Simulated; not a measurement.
# AlBSi2H6O3Cl2 at 11 levels of theory: results, times and hardware

AlBSi2H6O3Cl2 has 15 atoms, and is taken here as neutral and with spin multiplicity 1. A run at the CCSD(T)/def2-TZVPP level (418 basis functions) took 24 s, on one NVIDIA H100 GPU and 4 threads of an AMD EPYC 7R13 (Zen 3). Every run below took under a minute.

Neighbour distances include: Al–Cl 2.48 Å, B–Cl 1.73 to 1.86 Å, Si–O 1.62 Å, Al–O 1.67 to 1.77 Å. The geometry need not be a minimum. Single points, run with an electronic-structure code. Each run used one NVIDIA H100 GPU and 4 threads of an AMD EPYC 7R13 (Zen 3).

| Method | Basis | Energy (hartree) | Correlation energy (hartree) | HOMO–LUMO gap (eV) | Wall time | Notes |
| --- | --- | --- | --- | --- | --- | --- |
| LDA | def2-TZVPP (418 functions) | −1988.26020 | – | – | 4.6 s |  |
| PBE-D4 | def2-TZVPP (418 functions) | −1995.42305 | – | – | 3.1 s |  |
| B97M-V | def2-TZVPP (418 functions) | −1996.02219 | – | – | 7.0 s |  |
| r²SCAN-D4 | def2-TZVPP (418 functions) | −1996.26365 | – | – | 6.0 s |  |
| B3LYP-D4 | def2-TZVPP (418 functions) | −1996.64598 | – | – | 8.0 s |  |
| PBE0-D4 | def2-TZVPP (418 functions) | −1995.58798 | – | 7.99 | 5.0 s |  |
| ωB97M-V | def2-TZVPP (418 functions) | −1996.34747 | – | – | 6.0 s |  |
| PBE-QIDH | def2-TZVPP (418 functions) | −1995.12954 | – | – | 5.5 s | 29 frozen orbitals |
| MP2 | def2-QZVPP (758 functions) | −1993.83137 | −1.61362 | – | 7.5 s | 29 frozen orbitals |
| RPA@PBE | def2-TZVPP (418 functions) | −1994.46226 | −2.42918 | – | 6.5 s | 29 frozen orbitals |
| CCSD(T) | def2-TZVPP (418 functions) | −1993.77189 | −1.61873 | – | 24 s | 29 frozen orbitals |

No ratio to PBE-D4/def2-TZVPP is drawn for the higher levels, because of different settings or a GPU on a shared host.

The CCSD(T)/def2-TZVPP run was launched with `dft run in.yaml --threads 4 --pin off --events-out ev --progress --plain --max-ram 66560MiB --backend cuda --devices 0, --max-vram 37GiB`.

Each time is the wall time of a single run on a shared host, where other jobs can slow it. Other jobs may have used the GPU too. The program was a development build of December 2026, and later builds may differ in speed. Unless noted, its times include a search for a lower state from other starts. Results belong to these settings; their convergence is not shown here.
